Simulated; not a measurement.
How long does r²SCAN take for Y2Pt2S7?

The system is a periodic cell of composition Y2Pt2S7. A run at the r²SCAN level (22 atoms, 4×4×4 k mesh) finished in 96 s, on 1 thread of an Arm Neoverse V1.

Cell: 22 atoms, space group Fd-3m, edges of 8.657 Å, angles of 60°, 20.86 Å³ per atom. Single points with forces, stress, populations and field gradients, run with an electronic-structure code. Settings: a 4×4×4 k mesh; no spin polarisation. Each one ran with 1 thread of an Arm Neoverse V1.

Method  Basis        Gap (eV)  Pressure (GPa)  Largest force (eV/Å)  Wall time  Notes
PBE     PAW, 420 eV  0.32      −0.8            0.058                 42 s
r²SCAN  PAW, 500 eV  0.51      −2.1            0.262                 96 s       also fields on a grid

No cost ratio is given, since the runs differ in settings.

The r²SCAN run was launched with:
    dft run input.yaml --threads 1 --pin off --max-ram 2560MiB --backend cpu --events-out ev --progress --plain --runs-dir out

Times are wall-clock times, each measured once on a host shared with other jobs, which makes it rough. The program was a development build of December 2026, and later builds may differ in speed. Gaps are read on the k mesh, which can miss the band edges. Results belong to these settings; their convergence is not shown here.
